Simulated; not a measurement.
# C2Li: results and run times by method

C2Li has 3 atoms, and is taken here with a charge of −1 and with spin multiplicity 3, which need not be its ground state. A run at the PBE0/def2-TZVPD level (91 basis functions) took 15 s, on 1 thread of an AMD EPYC (Zen 3).

Neighbour distances: C–C 1.27 Å, Li–C 2.15 Å. Single point with forces, computed with an electronic-structure code. Settings: def2-TZVPD (91 functions); unrestricted. PBE0 took 15 s on 1 thread of an AMD EPYC (Zen 3). Result: energy −83.49092 hartree.

The highest filled level lies above zero in at least one run, where the extra charge is then held only by the finite basis.

Another geometry was used too. Neighbour distances: C–C 1.27 Å, Li–C 1.88 Å. Single point, run with an electronic-structure code. Settings: def2-SVPD (52 functions); unrestricted; no search from other starts. r²SCAN-D4 took 4.2 s on 1 thread of an AMD EPYC (Zen 3). Result: energy −83.45724 hartree.

The PBE0/def2-TZVPD run was launched with `dft run input.yaml --threads 1 --pin off --max-ram 2610MiB --events-out events.jsonl --progress --plain --runs-dir runs`.

Times are wall-clock times, each measured once on a shared host, where other jobs can slow it. The program was a development build of December 2026, and later builds may differ in speed. Unless noted, its times include a search for a lower state from other starts. Results belong to these settings; their convergence is not shown here.
